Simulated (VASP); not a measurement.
# How long does r²SCAN take for BeNi3?

The system is a crystal of composition BeNi3. A run at the r²SCAN level (4 atoms, 9×9×9 k mesh) finished in 6.5 min in VASP, with 1 MPI rank on an Intel Xeon Platinum 8488C (Sapphire Rapids).

Cell: 4 atoms, space group I4/mmm, edges of 4.150 Å, angles of 130.7°, 130.7° and 72.3°, 10.04 Å³ per atom. Single points with forces, stress and populations, computed with VASP 6.6.1. Settings: plane waves to 520 eV with PAW (Be, Ni); spin-polarised.
- PBE (11×11×11 mesh): 4.0 min with 1 MPI rank on an Intel Xeon Platinum 8488C (Sapphire Rapids); no gap, pressure 1.7 GPa, net moment 1.08 μB
- PBEsol (6×6×6 mesh; also fields on a grid): 76 s with 1 MPI rank on an Intel Xeon Platinum 8375C (Ice Lake); no gap, pressure −6.2 GPa, net moment 0.73 μB
- r²SCAN (9×9×9 mesh): 6.5 min with 1 MPI rank on an Intel Xeon Platinum 8488C (Sapphire Rapids); no gap, pressure −4.1 GPa, net moment 1.47 μB

No ratio to PBE is drawn for r²SCAN, since the runs differ in settings. The time of r²SCAN includes a first step with PBE, which took 1.7 min. A busy host probably lengthened the runs of PBE and r²SCAN.

Each step of the r²SCAN run was launched with `mpirun -np 1 vasp_std > vasp.out`.

Times are wall-clock times, each measured once on a host shared with other jobs, which makes it rough. Results belong to these settings; their convergence is not shown here.
